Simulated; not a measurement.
# The cost of calculations on B2SiH3F

B2SiH3F (SMILES BB[Si]F) has 7 atoms, and is taken here as neutral and with spin multiplicity 1. A run at the r²SCAN-D4/def2-SVP level (75 basis functions) needed 4.8 s, on 1 thread of an Intel Xeon at 2.5 GHz (Skylake/Cascade Lake).

Neighbour distances: Si–F 1.64 Å, B–Si 1.82 Å, B–B 1.63 Å, B–H 1.18 Å. Single points, run with an electronic-structure code. Hardware for each run: 1 thread of an Intel Xeon at 2.5 GHz (Skylake/Cascade Lake).
- r²SCAN-D4 (def2-SVP, 75 functions; no search from other starts): 4.8 s; energy −440.42123 hartree, HOMO–LUMO gap 2.11 eV
- HF (STO-3G, 27 functions): 1.1 s; energy −433.95347 hartree

No ratio is drawn from the two times, since the runs differ in settings. A busy host probably lengthened the run of r²SCAN-D4/def2-SVP.

The r²SCAN-D4/def2-SVP run was launched with `dft run input.yaml --threads 1 --pin off --max-ram 2610MiB --events-out events.jsonl --progress --plain --runs-dir runs`.

Times are wall-clock times, each measured once on a shared host, where other jobs can slow it. The program was a development build of December 2026, and later builds may differ in speed. Unless noted, its times include a search for a lower state from other starts. Results belong to these settings; their convergence is not shown here.
